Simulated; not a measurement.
# C12H9NO2Te at 3 levels of theory: results, times and hardware

C12H9NO2Te (SMILES C=C1COc2cc3c([TeH])ccnc3cc2O1) has 25 atoms, and is taken here as neutral and with spin multiplicity 1. A run at the PBE0-D4/def2-TZVP level (569 basis functions) took 13 s, on 8 threads of an Intel Xeon Platinum 8375C (Ice Lake). Every run below took under a minute.

Neighbour distances include: C–Te 2.13 Å, C–O 1.37 to 1.42 Å, C–N 1.30 to 1.35 Å, C–C 1.33 to 1.51 Å. Single points, run with an electronic-structure code. Hardware for each run: 8 threads of an Intel Xeon Platinum 8375C (Ice Lake).

| Method | Basis | Energy (hartree) | HOMO–LUMO gap (eV) | Wall time | Notes |
| --- | --- | --- | --- | --- | --- |
| r²SCAN-D4 | def2-SVP (281 functions) | −935.12651 | 3.06 | 3.9 s | no search from other starts; core potential |
| HF | STO-3G (111 functions) | −7202.61963 | – | 1.2 s |  |

No cost ratio is given, since the runs differ in settings.

Another geometry was used too. Neighbour distances include: C–Te 2.15 Å, C–O 1.36 to 1.43 Å, C–N 1.32 to 1.36 Å, C–C 1.34 to 1.50 Å. Single point, run with an electronic-structure code. Settings: def2-TZVP (569 functions); core potential. PBE0-D4 took 13 s on 8 threads of an Intel Xeon Platinum 8375C (Ice Lake). Result: energy −935.39604 hartree.

The PBE0-D4/def2-TZVP run was launched with `dft run input.yaml --threads 8 --pin off --max-ram 13920MiB --events-out events.jsonl --progress --plain --runs-dir runs`.

Each time is the wall time of a single run on a shared host, where other jobs can slow it. The program was a development build of December 2026, and later builds may differ in speed. Unless noted, its times include a search for a lower state from other starts. Results belong to these settings; their convergence is not shown here.
